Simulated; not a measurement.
# Ge31: results and run times by method

The system is a supercell of composition Ge31 with a charge of +1 per cell. A run at the HSE06 level (31 atoms, 1×1×1 shifted k mesh) finished in 69 s, on one NVIDIA H100 GPU and 2 threads of an AMD EPYC 7R13 (Zen 3). Every run below took under five minutes.

Cell: 31 atoms, edges of 9.824 Å, angles of 109.5°, 23.55 Å³ per atom. Single points with forces, computed with an electronic-structure code. Settings: a 1×1×1 shifted k mesh; spin-polarised; total moment held. Each one ran with one NVIDIA H100 GPU and 2 threads of an AMD EPYC 7R13 (Zen 3).
- LDA (plane waves to 420 eV with PAW (an earlier set)): 7.9 s; gap 0.07 eV, largest force 0.190 eV/Å, net moment 1.00 μB
- PBEsol (plane waves to 420 eV with PAW (an earlier set)): 7.3 s; gap 0.09 eV, largest force 0.089 eV/Å, net moment 1.00 μB
- r²SCAN (plane waves to 500 eV with PAW (an earlier set)): 11 s; gap 0.11 eV, largest force 0.223 eV/Å, net moment 1.00 μB
- HSE06 (plane waves to 420 eV with PAW (an earlier set)): 69 s; largest force 0.194 eV/Å

No ratio to LDA is drawn for r²SCAN or HSE06, because of different settings or searches for a lower state. At one k point in this cell, the results of HSE06 may be off.

Times are wall-clock times, each measured once on a host shared with other jobs, which makes it rough. Other jobs may have used the GPU too. The program was a development build of December 2026, and later builds may differ in speed. With spin, its times can include a search for a lower state. Gaps lie between the cell's highest filled and lowest empty level on the k mesh. The 1×1×1 mesh is coarse, and a denser one would cost more. The results hold for the settings shown, and need not be converged.
